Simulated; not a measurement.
Timings for SnSbH2F3: PBE0, CCSD(T) and more

SnSbH2F3 (SMILES [F][SbH][SnH]([F])[F]) has 7 atoms, and is taken here as neutral and with spin multiplicity 1. A run at the CCSD(T)/def2-SVP level (104 basis functions) finished in 15 s, on 2 threads of an Intel Xeon Platinum 8488C (Sapphire Rapids). Every run below took under a minute.

Neighbour distances include: Sn–Sb 2.90 Å, Sb–F 1.97 Å, Sn–F 1.97 Å, Sb–H 1.76 Å. Single points, computed with an electronic-structure code. Settings: core potential. Each run used 2 threads of an Intel Xeon Platinum 8488C (Sapphire Rapids).

Method   Basis                       Energy (hartree)  Correlation energy (hartree)  HOMO–LUMO gap (eV)  Dipole (D)  Wall time  Notes
PBE0     def2-TZVPD (250 functions)  −755.23994        –                             5.29                6.25        8.4 s      also forces
MP2      def2-TZVPP (221 functions)  −753.72534        −1.41966                      –                   –           5.4 s      11 frozen orbitals
CCSD(T)  def2-SVP (104 functions)    −752.71997        −0.82967                      –                   –           15 s       11 frozen orbitals

No ratio to PBE0/def2-TZVPD is drawn for MP2/def2-TZVPP or CCSD(T)/def2-SVP, since the runs differ in settings.

The CCSD(T)/def2-SVP run was launched with:
    dft run input.yaml --threads 2 --pin off --max-ram 4350MiB --events-out events.jsonl --progress --plain --runs-dir runs

Each time is the wall time of a single run on a host shared with other jobs, which makes it rough. The program was a development build of December 2026, and later builds may differ in speed. Unless noted, its times include a search for a lower state from other starts. The results hold for the settings shown, and need not be converged.
